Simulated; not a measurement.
# How long does HSE06 take for Cd29Zn3Te32?

The system is a periodic cell of composition Cd29Zn3Te32. A run at the HSE06 level (64 atoms, 1×1×1 k mesh) took 88 s, on one NVIDIA GB300 GPU and 8 threads of an Arm Neoverse V2. Every run below took under five minutes.

Cell: 64 atoms, space group P1, edges of 12.898 Å, angles of 90°, 33.53 Å³ per atom. Single points with forces, populations and analysis of states, run with an electronic-structure code. Settings: a 1×1×1 k mesh; no spin polarisation. Each one ran with one NVIDIA GB300 GPU and 8 threads of an Arm Neoverse V2.

| Method | Basis | Gap (eV) | Largest force (eV/Å) | Wall time |
| --- | --- | --- | --- | --- |
| PBE | PAW, 420 eV | 0.77 | 0.066 | 5.1 s |
| r²SCAN | PAW, 500 eV | 1.28 | 0.068 | 8.1 s |
| HSE06 | PAW, 420 eV | 1.68 | 0.093 | 88 s |

No ratio to PBE is drawn for r²SCAN or HSE06, because of different settings or a GPU on a shared host. From PBE to HSE06 the gap goes from 0.77 to 1.68 eV.

The HSE06 run was launched with `dft run in.yaml --threads 8 --pin off --max-ram 118750MiB --runs-dir r --events-out ev --progress --plain --backend cuda --devices 0,`.

Each time is the wall time of a single run on a host shared with other jobs, which makes it rough. Other jobs may have used the GPU too. The program was a development build of December 2026, and later builds may differ in speed. Gaps are read on the k mesh, which can miss the band edges. The results hold for the settings shown, and need not be converged.
